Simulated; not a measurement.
# How long does CCSD(T) take for Si3N2H10OF?

Si3N2H10OF has 17 atoms, and is taken here as neutral and with spin multiplicity 2. A run at the CCSD(T)/def2-TZVPP level (390 basis functions) took 72 s, on one NVIDIA H100 GPU and 4 threads of an AMD EPYC 7R13 (Zen 3). Every run below took under five minutes.

Neighbour distances include: Si–F 1.62 Å, Si–O 1.65 Å, Si–N 1.73 to 1.74 Å, Si–H 1.48 to 1.49 Å. No bond of normal length joins Si2NH5OF and SiNH5, which come within 2.45 Å. The geometry need not be a minimum. Single points, computed with an electronic-structure code. Settings: unrestricted.

| Method | Basis | Energy (hartree) | Correlation energy (hartree) | Wall time | Hardware | Notes |
| --- | --- | --- | --- | --- | --- | --- |
| LDA | def2-TZVPP (390 functions) | −1153.74954 | – | 7.5 s | 1 × NVIDIA H100 + 4 threads, AMD EPYC 7R13 (Zen 3) |  |
| PBE-D4 | def2-TZVPP (390 functions) | −1158.60010 | – | 5.5 s | 1 × NVIDIA H100 + 4 threads, AMD EPYC 7R13 (Zen 3) |  |
| B97M-V | def2-TZVPP (390 functions) | −1159.05828 | – | 9.5 s | 1 × NVIDIA H100 + 4 threads, AMD EPYC 7R13 (Zen 3) |  |
| r²SCAN-D4 | def2-TZVPP (390 functions) | −1159.14944 | – | 8.5 s | 1 × NVIDIA H100 + 4 threads, AMD EPYC 7R13 (Zen 3) |  |
| HF | STO-3G (57 functions) | −1142.01156 | – | 0.50 s | 4 threads, AMD EPYC 7R13 (Zen 3) |  |
| B3LYP-D4 | def2-TZVPP (390 functions) | −1159.45897 | – | 9.5 s | 1 × NVIDIA H100 + 4 threads, AMD EPYC 7R13 (Zen 3) |  |
| PBE0-D4 | def2-TZVPP (390 functions) | −1158.69681 | – | 9.5 s | 1 × NVIDIA H100 + 4 threads, AMD EPYC 7R13 (Zen 3) |  |
| ωB97M-V | def2-TZVPP (390 functions) | −1159.19513 | – | 18 s | 1 × NVIDIA H100 + 4 threads, AMD EPYC 7R13 (Zen 3) |  |
| B2PLYP | def2-TZVPP (390 functions) | −1158.80863 | – | 9.0 s | 1 × NVIDIA H100 + 4 threads, AMD EPYC 7R13 (Zen 3) | 19 frozen orbitals |
| MP2 | def2-QZVPP (738 functions) | −1157.56976 | −1.38808 | 11 s | 1 × NVIDIA H100 + 4 threads, AMD EPYC 7R13 (Zen 3) | 19 frozen orbitals |
| RPA@PBE | def2-TZVPP (390 functions) | −1158.16704 | −2.13152 | 14 s | 1 × NVIDIA H100 + 4 threads, AMD EPYC 7R13 (Zen 3) | 19 frozen orbitals |
| CCSD(T) | def2-TZVPP (390 functions) | −1157.53279 | −1.39345 | 72 s | 1 × NVIDIA H100 + 4 threads, AMD EPYC 7R13 (Zen 3) | 19 frozen orbitals |

No ratio to PBE-D4/def2-TZVPP is drawn for the higher levels, because of different settings or searches for a lower state.

The CCSD(T)/def2-TZVPP run was launched with `dft run in.yaml --threads 4 --pin off --events-out ev --progress --plain --max-ram 66560MiB --backend cuda --devices 0, --max-vram 37GiB`.

Times are wall-clock times, each measured once on a shared host, where other jobs can slow it. Other jobs may have used the GPU too. The program was a development build of December 2026, and later builds may differ in speed. Unless noted, its times include a search for a lower state from other starts. The results hold for the settings shown, and need not be converged.
